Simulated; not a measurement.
# The cost of calculations on C2H8MgSi

C2H8MgSi (SMILES CC[SiH+][MgH2-]) has 12 atoms, and is taken here as neutral and with spin multiplicity 1. A run at the r²SCAN-D4/def2-SVP level (104 basis functions) took 2.7 s, on 2 threads of an Arm Neoverse V1. Every run below took under ten seconds.

Neighbour distances include: Mg–Si 2.62 Å, Si–C 1.93 Å, C–C 1.53 Å, Si–H 1.51 Å. Single points, computed with an electronic-structure code. Hardware for each run: 2 threads of an Arm Neoverse V1.

| Method | Basis | Energy (hartree) | Wall time | Notes |
| --- | --- | --- | --- | --- |
| r²SCAN-D4 | def2-SVP (104 functions) | −570.14617 | 2.7 s | no search from other starts |
| HF | STO-3G (36 functions) | −562.05188 | 0.18 s |  |

No cost ratio is given, since the runs differ in settings.

The r²SCAN-D4/def2-SVP run was launched with `dft run input.yaml --threads 2 --pin off --max-ram 4350MiB --events-out events.jsonl --progress --plain --runs-dir runs`.

Each time is the wall time of a single run on a host shared with other jobs, which makes it rough. The times of the program are those of a development build of December 2026. Unless noted, its times include a search for a lower state from other starts. The results hold for the settings shown, and need not be converged.
